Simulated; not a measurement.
# How long does CCSD(T) take for CH6BNSi?

CH6BNSi (SMILES B[SiH2]C=N) has 10 atoms, and is taken here as neutral and with spin multiplicity 1. A run at the CCSD(T)/def2-TZVPP level (219 basis functions) took 63 s, on 2 threads of an Arm Neoverse V2. Every run below took under five minutes.

Neighbour distances include: Si–C 1.90 Å, B–Si 2.01 Å, C–N 1.27 Å, Si–H 1.49 to 1.50 Å. Single points, run with an electronic-structure code. Each one ran with 2 threads of an Arm Neoverse V2.

| Method | Basis | Energy (hartree) | Correlation energy (hartree) | HOMO–LUMO gap (eV) | Dipole (D) | Wall time | Notes |
| --- | --- | --- | --- | --- | --- | --- | --- |
| LDA | def2-TZVPP (219 functions) | −408.48531 | – | 2.09 | – | 1.2 s |  |
| revPBE-D4 | def2-TZVPP (219 functions) | −410.71532 | – | 2.32 | – | 2.0 s |  |
| B97M-V | def2-TZVPP (219 functions) | −410.71736 | – | 2.84 | – | 10 s |  |
| r²SCAN-D4 | def2-TZVPP (219 functions) | −410.68590 | – | 2.79 | 1.76 | 4.5 s | also forces |
| HSE06-D4 | def2-TZVPP (219 functions) | −410.50262 | – | 3.75 | – | 2.9 s |  |
| LC-ωPBE | def2-TZVPP (219 functions) | −410.60837 | – | 9.54 | – | 2.6 s |  |
| PBE0-D4 | def2-TZVPP (219 functions) | −410.51703 | – | 4.53 | – | 2.6 s |  |
| PBE-QIDH | def2-TZVPP (219 functions) | −410.40473 | – | – | – | 5.0 s | 8 frozen orbitals |
| MP2 | def2-QZVPP (421 functions) | −410.05493 | −0.62230 | – | – | 21 s | 8 frozen orbitals |
| RPA@PBE | def2-TZVPP (219 functions) | −410.40059 | −1.03397 | – | – | 5.0 s | 8 frozen orbitals |
| CCSD(T) | def2-TZVPP (219 functions) | −410.07626 | −0.65821 | – | – | 63 s | 8 frozen orbitals |

With matching settings and hardware, PBE-QIDH/def2-TZVPP took about 4.2 times as long as LDA/def2-TZVPP, RPA@PBE/def2-TZVPP about 4.1 times and CCSD(T)/def2-TZVPP about 53 times. No ratio to LDA/def2-TZVPP is drawn for r²SCAN-D4/def2-TZVPP or MP2/def2-QZVPP, since the runs differ in settings.

The CCSD(T)/def2-TZVPP run was launched with `dft run in.yaml --threads 2 --pin off --events-out ev --progress --plain --max-ram 4352MiB`.

Times are wall-clock times, each measured once on a host shared with other jobs, which makes it rough. The program was a development build of December 2026, and later builds may differ in speed. Unless noted, its times include a search for a lower state from other starts. Results belong to these settings; their convergence is not shown here.
